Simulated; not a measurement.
The cost of calculations on Y3

Y3 has 3 atoms, and is taken here with a charge of −1 and with spin multiplicity 3, which need not be its ground state. A run at the RPA@PBE/def2-TZVPD level (120 basis functions) finished in 7.5 s, on 4 threads of an Arm Neoverse V2, building on an earlier run. Every run below took under five minutes.

Neighbour distances: Y–Y 3.14 to 3.24 Å. Single points, computed with an electronic-structure code. Settings: unrestricted; no search from other starts. Each one ran with 4 threads of an Arm Neoverse V2.

Method     Basis                       Energy (hartree)  Correlation energy (hartree)  Wall time  Notes
BLYP-D4    def2-TZVPD (120 functions)  −114.73533        –                             22 s       core potential; started from an earlier run
PBE-D4     def2-TZVPD (120 functions)  −114.85158        –                             9.5 s      core potential; started from an earlier run
r²SCAN-D4  def2-TZVPD (120 functions)  −114.86215        –                             23 s       core potential; started from an earlier run
HF         STO-3G (81 functions)       −9892.11192       –                             3.5 s
BHLYP-D4   def2-TZVPD (120 functions)  −114.57730        –                             21 s       core potential; started from an earlier run
HSE06-D4   def2-TZVPD (120 functions)  −114.78700        –                             11 s       core potential; started from an earlier run
ωB97M-V    def2-TZVPD (120 functions)  −114.55998        –                             1.8 min    core potential; started from an earlier run
RPA@PBE    def2-TZVPD (120 functions)  −114.55905        −1.13626                      7.5 s      no frozen orbitals; core potential; started from an earlier run

No ratio to PBE-D4/def2-TZVPD is drawn for the higher levels, because of a start from an earlier run. The highest filled level lies above zero in at least one run, where the extra charge is then held only by the finite basis. ⟨S²⟩ of the unrestricted determinant reaches 5.03, against 2.00 for a pure spin state.

The RPA@PBE/def2-TZVPD run was launched with:
    dft run in.yaml --threads 4 --pin off --events-out ev --progress --plain --max-ram 3916MiB

Times are wall-clock times, each measured once on a host shared with other jobs, which makes it rough. The program was a development build of December 2026, and later builds may differ in speed. Results belong to these settings; their convergence is not shown here.
